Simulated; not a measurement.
# The cost of calculations on ScNi2Ga

The system is a crystal of composition ScNi2Ga. A relaxation of cell and atoms at the r²SCAN level (4 atoms, 14×14×14 k mesh) needed 2.2 min, on 1 thread of an Arm Neoverse V1. Every run below took under five minutes.

Starting cell: 4 atoms, space group Fm-3m, edges of 4.277 Å, angles of 60°, 13.83 Å³ per atom. Relaxations of cell and atoms, computed with an electronic-structure code. Settings: a 14×14×14 k mesh; no spin polarisation.
- PBE (plane waves to 420 eV with PAW): 31 s on 1 thread of an Arm Neoverse V2; relaxed volume 13.84 Å³/atom, no gap
- r²SCAN (plane waves to 500 eV with PAW): 2.2 min on 1 thread of an Arm Neoverse V1; relaxed volume 13.42 Å³/atom, no gap

No cost ratio is given, since the runs differ in hardware and settings.

The r²SCAN run was launched with `dft run input.yaml --threads 1 --pin off --max-ram 2560MiB --backend cpu --events-out ev --progress --plain --runs-dir out`.

Each time is the wall time of a single run on a shared host, where other jobs can slow it. The program was a development build of December 2026, and later builds may differ in speed. The results hold for the settings shown, and need not be converged.
